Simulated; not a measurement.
# The cost of calculations on C2HCl2FSn

C2HCl2FSn (SMILES C#[C][Sn]([F])([Cl])[Cl]) has 7 atoms, and is taken here as neutral and with spin multiplicity 1. A run at the CCSD(T)/def2-TZVPP level (241 basis functions) needed 4.3 min, on 4 threads of an Arm Neoverse V2.

Neighbour distances include: Sn–Cl 2.29 Å, Sn–F 1.90 Å, Sn–C 2.04 Å, C–C 1.20 Å. Single points, run with an electronic-structure code. Settings: core potential. Hardware for each run: 4 threads of an Arm Neoverse V2.

| Method | Basis | Energy (hartree) | Correlation energy (hartree) | HOMO–LUMO gap (eV) | Dipole (D) | Wall time | Notes |
| --- | --- | --- | --- | --- | --- | --- | --- |
| LDA | def2-TZVPP (241 functions) | −1306.86002 | – | 4.70 | – | 1.4 s |  |
| revPBE-D4 | def2-TZVPP (241 functions) | −1311.35123 | – | 4.87 | – | 2.2 s |  |
| B97M-V | def2-TZVPP (241 functions) | −1311.24776 | – | 5.40 | – | 8.5 s |  |
| r²SCAN-D4 | def2-TZVPP (241 functions) | −1311.45087 | – | 5.34 | 3.07 | 5.0 s | also forces |
| HSE06-D4 | def2-TZVPP (241 functions) | −1311.00612 | – | 6.31 | – | 6.0 s |  |
| PBE0-D4 | def2-TZVPP (241 functions) | −1311.03145 | – | 7.10 | – | 4.8 s |  |
| ωB97X-V | def2-TZVPP (241 functions) | −1311.30279 | – | 11.75 | – | 10 s |  |
| B2PLYP | def2-TZVPP (241 functions) | −1310.93371 | – | – | – | 8.0 s | 17 frozen orbitals |
| MP2 | def2-QZVPP (423 functions) | −1309.83863 | −1.52641 | – | – | 26 s | 17 frozen orbitals |
| RPA@PBE | def2-TZVPP (241 functions) | −1310.06514 | −1.86995 | – | – | 7.0 s | 17 frozen orbitals |
| CCSD(T) | def2-TZVPP (241 functions) | −1309.58309 | −1.30766 | – | – | 4.3 min | 17 frozen orbitals |

On like hardware and at like settings, PBE0-D4/def2-TZVPP took about 3.5 times as long as LDA/def2-TZVPP, B2PLYP/def2-TZVPP about 5.9 times and CCSD(T)/def2-TZVPP about 190 times. No ratio to LDA/def2-TZVPP is drawn for some of the others, because of different settings or possibly different loads on the hosts.

The CCSD(T)/def2-TZVPP run was launched with `dft run in.yaml --threads 4 --pin off --events-out ev --progress --plain --max-ram 10444MiB`.

Times are wall-clock times, each measured once on a shared host, where other jobs can slow it. The times of the program are those of a development build of December 2026. Unless noted, its times include a search for a lower state from other starts. The results hold for the settings shown, and need not be converged.
